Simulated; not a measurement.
What HF and r²SCAN cost for C3H6AgB

C3H6AgB (SMILES CCC=[B][Ag]) has 11 atoms, and is taken here as neutral and with spin multiplicity 1. A run at the r²SCAN-D4/def2-SVP level (117 basis functions) needed 2.9 s, on 2 threads of an Arm Neoverse V1.

Neighbour distances: Ag–B 2.07 Å, C–C 1.51 to 1.52 Å, B–C 1.40 Å, C–H 1.09 to 1.10 Å. Single points, computed with an electronic-structure code. Hardware for each run: 2 threads of an Arm Neoverse V1.

Method     Basis                     Energy (hartree)  Wall time  Notes
r²SCAN-D4  def2-SVP (117 functions)  −289.51498        2.9 s      no search from other starts; core potential
HF         STO-3G (53 functions)     −5286.51257       0.83 s

No ratio is drawn from the two times, since the runs differ in settings.

The r²SCAN-D4/def2-SVP run was launched with:
    dft run input.yaml --threads 2 --pin off --max-ram 4350MiB --events-out events.jsonl --progress --plain --runs-dir runs

Times are wall-clock times, each measured once on a shared host, where other jobs can slow it. The times of the program are those of a development build of December 2026. Unless noted, its times include a search for a lower state from other starts. The results hold for the settings shown, and need not be converged.
